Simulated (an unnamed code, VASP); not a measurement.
# The cost of calculations on MgLa2Se4

The system is a crystal of composition MgLa2Se4. A relaxation of cell and atoms at the r²SCAN+rVV10 level (7 atoms, 4×4×6 k mesh) took 73 min in VASP, with 1 MPI rank on an Intel Xeon.

Starting cell: 7 atoms, space group P4/mmm, edges of 7.031, 7.031 and 3.809 Å, angles of 90°, 26.90 Å³ per atom. Relaxation of cell and atoms, run with VASP 6.6.1. Settings: plane waves to 660 eV with PAW (La, Mg, Se); a 4×4×6 k mesh; no spin polarisation. r²SCAN+rVV10 took 73 min with 1 MPI rank on an Intel Xeon. Result: relaxed volume 27.82 Å³/atom, no gap.

The time of r²SCAN+rVV10 includes a first relaxation with PBE, which took 12 min.

Starting cell: 7 atoms, edges of 7.061, 7.005 and 3.937 Å, angles of 89.8°, 89.1° and 90.3°, 27.81 Å³ per atom. Relaxation of cell and atoms, run with the unnamed code. Settings: plane waves to 420 eV with PAW; a 4×4×4 k mesh; no spin polarisation; PBEsol. Result: relaxed volume 27.68 Å³/atom, gap 0.78 eV.

Each step of the r²SCAN+rVV10 run was launched with `mpirun -np 1 vasp_std > vasp.out`.

Each time is the wall time of a single run on a shared host, where other jobs can slow it. Gaps are read on the k mesh, which can miss the band edges. Results belong to these settings; their convergence is not shown here.
